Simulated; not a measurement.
# W18S37 at 3 levels of theory: results, times and hardware

The system is a supercell of composition W18S37 with a charge of +1 per cell. A run at the HSE06 level (55 atoms, 1×1×1 shifted k mesh) took 7.9 min, on 8 threads of an Arm Neoverse V2, building on an earlier run. Every run below took under ten minutes.

Cell: 55 atoms, edges of 9.381, 9.381 and 12.165 Å, angles of 90°, 90° and 120°, 16.86 Å³ per atom. Single points with forces, computed with an electronic-structure code. Settings: a 1×1×1 shifted k mesh; spin-polarised; total moment held. Hardware for each run: 8 threads of an Arm Neoverse V2.
- PBE (plane waves to 550 eV with PAW (an earlier set)): 37 s; gap 0.30 eV, largest force 0.007 eV/Å, net moment 1.00 μB
- r²SCAN (plane waves to 500 eV with PAW (an earlier set)): 54 s; gap 0.48 eV, largest force 0.467 eV/Å, net moment 1.00 μB
- HSE06 (plane waves to 420 eV with PAW (an earlier set); started from an earlier run; also populations, field gradients and analysis of states): 7.9 min; largest force 0.705 eV/Å

No ratio to PBE is drawn for r²SCAN or HSE06, since the runs differ in settings. At one k point in this cell, the results of HSE06 may be off.

The HSE06 run was launched with `dft run input.yaml --threads 8 --pin off --max-ram 18841MiB --backend cpu --events-out ev --progress --plain --runs-dir out`.

Each time is the wall time of a single run on a host shared with other jobs, which makes it rough. The program was a development build of December 2026, and later builds may differ in speed. With spin, its times can include a search for a lower state. Gaps lie between the cell's highest filled and lowest empty level on the k mesh. The 1×1×1 mesh is coarse, and a denser one would cost more. Results belong to these settings; their convergence is not shown here.
